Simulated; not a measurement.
# How long does HSE06 take for Be9S9?

The system is a supercell of composition Be9S9. A run at the HSE06 level (18 atoms, 6×6×1 k mesh) finished in 22 s, on one NVIDIA H100 GPU and 2 threads of an AMD EPYC 7R13 (Zen 3). Every run below took under a minute.

Cell: 18 atoms, edges of 3.448, 3.448 and 25.335 Å, angles of 90°, 90° and 120°, 14.49 Å³ per atom. Single points, run with an electronic-structure code. Settings: plane waves to 420 eV with PAW (an earlier set); no spin polarisation. Hardware for each run: one NVIDIA H100 GPU and 2 threads of an AMD EPYC 7R13 (Zen 3).
- PBE-D3(BJ) (9×9×2 mesh; also forces): 4.3 s; gap 3.25 eV
- HSE06 (6×6×1 mesh): 22 s; gap 4.10 eV

No cost ratio is given, since the runs differ in settings.

Each time is the wall time of a single run on a shared host, where other jobs can slow it. Other jobs may have used the GPU too. The times of the program are those of a development build of December 2026. Gaps lie between the cell's highest filled and lowest empty level on the k mesh. The results hold for the settings shown, and need not be converged.
